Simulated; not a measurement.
What PBE and RPA@PBE cost for CH3Co

CH3Co has 5 atoms, and is taken here as neutral and with spin multiplicity 7, which need not be its ground state. A run at the RPA@PBE/def2-SVP level (60 basis functions) finished in 93 s, on 1 thread of an AMD EPYC 7R13 (Zen 3). Every run below took under ten minutes.

Neighbour distances: Co–C 2.01 Å, C–H 1.10 Å. Single points, computed with an electronic-structure code. Settings: def2-SVP (60 functions); unrestricted. Each run used 1 thread of an AMD EPYC 7R13 (Zen 3).

Method   Energy (hartree)  Correlation energy (hartree)  Wall time  Notes
PBE      −1421.84891       –                             37 s
r²SCAN   −1422.13213       –                             2.4 min
HF       −1420.57618       –                             18 s
B3LYP    −1422.19697       –                             2.0 min
PBE0     −1421.88742       –                             80 s
ωB97M-V  −1422.04211       –                             6.1 min
B2PLYP   −1421.79532       –                             2.3 min    10 frozen orbitals
RPA@PBE  −1421.04111       −0.51216                      93 s       10 frozen orbitals

No ratio to PBE is drawn for the higher levels, because of searches for a lower state.

The RPA@PBE run was launched with:
    dft run in.yaml --threads 1 --pin off --events-out ev --progress --plain --max-ram 3968MiB --backend cpu

Times are wall-clock times, each measured once on a shared host, where other jobs can slow it. The times of the program are those of a development build of December 2026. Unless noted, its times include a search for a lower state from other starts. The results hold for the settings shown, and need not be converged.
